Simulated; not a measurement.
# ZnPHSeS: results and run times by method

ZnPHSeS (SMILES [S]1[PH+]2[Se][Zn-]12) has 5 atoms, and is taken here as neutral and with spin multiplicity 1. A run at the CCSD(T)/def2-SVP level (104 basis functions) took 13 s, on 2 threads of an Arm Neoverse V1.

Neighbour distances include: Zn–Se 2.32 Å, P–Se 2.35 Å, Zn–S 2.23 Å, Zn–P 2.76 Å. Single points, run with an electronic-structure code. Hardware for each run: 2 threads of an Arm Neoverse V1.
- PBE0 (def2-TZVPD, 206 functions; also forces): 13 s; energy −4920.38945 hartree, HOMO–LUMO gap 3.57 eV, dipole 2.83 D
- MP2 (def2-TZVPP, 210 functions; 24 frozen orbitals): 9.0 s; energy −4917.99463 hartree, correlation energy −1.41362 hartree
- CCSD(T) (def2-SVP, 104 functions; 24 frozen orbitals): 13 s; energy −4916.63870 hartree, correlation energy −0.86275 hartree

No ratio to PBE0/def2-TZVPD is drawn for MP2/def2-TZVPP or CCSD(T)/def2-SVP, since the runs differ in settings.

Another geometry was used too. Neighbour distances include: Zn–Se 2.40 Å, P–Se 2.30 Å, Zn–S 2.32 Å, Zn–P 2.83 Å. Single point, computed with an electronic-structure code. Settings: def2-SVP (104 functions); no search from other starts. r²SCAN-D4 took 2.6 s on 2 threads of an Arm Neoverse V1. Result: energy −4920.28735 hartree.

The CCSD(T)/def2-SVP run was launched with `dft run input.yaml --threads 2 --pin off --max-ram 4350MiB --events-out events.jsonl --progress --plain --runs-dir runs`.

Each time is the wall time of a single run on a shared host, where other jobs can slow it. The times of the program are those of a development build of December 2026. Unless noted, its times include a search for a lower state from other starts. The results hold for the settings shown, and need not be converged.
